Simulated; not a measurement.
# What LDA and r²SCAN cost for Ta16F

The system is a supercell of composition Ta16F. A run at the r²SCAN level (17 atoms, 3×3×3 k mesh) took 5.5 s, on one NVIDIA H100 GPU and 2 threads of an AMD EPYC 7R13 (Zen 3).

Cell: 17 atoms, edges of 6.641 Å, angles of 90°, 17.23 Å³ per atom. Single points with forces, run with an electronic-structure code. Settings: a 3×3×3 k mesh; no spin polarisation. Each one ran with one NVIDIA H100 GPU and 2 threads of an AMD EPYC 7R13 (Zen 3).
- LDA (plane waves to 420 eV with PAW (an earlier set)): 9.1 s; no gap, largest force 0.090 eV/Å
- PBEsol (plane waves to 420 eV with PAW (an earlier set)): 6.6 s; no gap, largest force 0.043 eV/Å
- r²SCAN (plane waves to 500 eV with PAW (an earlier set)): 5.5 s; no gap, largest force 0.143 eV/Å

No ratio to LDA is drawn for r²SCAN, since the runs differ in settings.

Each time is the wall time of a single run on a host shared with other jobs, which makes it rough. Other jobs may have used the GPU too. The times of the program are those of a development build of December 2026. Results belong to these settings; their convergence is not shown here.
